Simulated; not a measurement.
# C2H3BSi at 2 levels of theory: results, times and hardware

C2H3BSi (SMILES B=C=[Si]=C) has 7 atoms, and is taken here as neutral and with spin multiplicity 1. A run at the r²SCAN-D4/def2-SVP level (75 basis functions) needed 1.3 s, on 1 thread of an AMD EPYC 7R43 (Zen 3). Every run below took under ten seconds.

Neighbour distances: Si–C 1.75 to 1.76 Å, B–C 1.35 Å, C–H 1.08 Å, B–H 1.15 Å. Single points, run with an electronic-structure code. Each run used 1 thread of an AMD EPYC 7R43 (Zen 3).
- r²SCAN-D4 (def2-SVP, 75 functions; no search from other starts): 1.3 s; energy −391.92865 hartree
- HF (STO-3G, 27 functions): 0.16 s; energy −386.23665 hartree

No cost ratio is given, since the runs differ in settings.

The r²SCAN-D4/def2-SVP run was launched with `dft run input.yaml --threads 1 --pin off --max-ram 2610MiB --events-out events.jsonl --progress --plain --runs-dir runs`.

Times are wall-clock times, each measured once on a host shared with other jobs, which makes it rough. The program was a development build of December 2026, and later builds may differ in speed. Unless noted, its times include a search for a lower state from other starts. The results hold for the settings shown, and need not be converged.
